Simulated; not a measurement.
# The cost of calculations on SnBi2

SnBi2 has 3 atoms, and is taken here as neutral and with spin multiplicity 1. A run at the CCSD(T)/def2-TZVPP level (150 basis functions) took 18 s, on 4 threads of an Arm Neoverse V2, building on an earlier run. Every run below took under a minute.

Neighbour distances: Bi–Bi 2.83 Å, Sn–Bi 2.89 Å. Single points, run with an electronic-structure code. Settings: no search from other starts; core potential; started from an earlier run. Each run used 4 threads of an Arm Neoverse V2.

| Method | Basis | Energy (hartree) | Correlation energy (hartree) | HOMO–LUMO gap (eV) | Dipole (D) | Wall time | Notes |
| --- | --- | --- | --- | --- | --- | --- | --- |
| LDA | def2-TZVP (150 functions) | −642.80665 | – | 1.15 | – | 0.75 s |  |
| PBE-D4 | def2-TZVP (150 functions) | −643.74223 | – | 1.19 | – | 1.2 s |  |
| B97M-V | def2-TZVP (150 functions) | −643.64523 | – | 1.38 | – | 6.5 s |  |
| r²SCAN-D4 | def2-TZVP (150 functions) | −643.95230 | – | 1.40 | 0.02 | 3.4 s | also forces |
| PBE0-D4 | def2-TZVP (150 functions) | −643.68898 | – | 2.59 | – | 2.0 s |  |
| r²SCANh-D4 | def2-TZVP (150 functions) | −643.89398 | – | 1.92 | – | 3.0 s |  |
| ωB97X-V | def2-TZVP (150 functions) | −643.57267 | – | 6.15 | – | 5.5 s |  |
| MP2 | def2-TZVP (150 functions) | −641.72756 | −1.17438 | – | – | 2.6 s | 12 frozen orbitals |
| RPA@PBE | def2-TZVP (150 functions) | −641.95909 | −1.45126 | – | – | 3.8 s | 12 frozen orbitals |
| CCSD(T) | def2-TZVPP (150 functions) | −641.67328 | −1.12010 | – | – | 18 s | 12 frozen orbitals |

No ratio to PBE-D4/def2-TZVP is drawn for the higher levels, because of different settings or a start from an earlier run.

The CCSD(T)/def2-TZVPP run was launched with `dft run in.yaml --threads 4 --pin off --events-out ev --progress --plain --max-ram 3916MiB`.

Times are wall-clock times, each measured once on a shared host, where other jobs can slow it. The times of the program are those of a development build of December 2026. The results hold for the settings shown, and need not be converged.
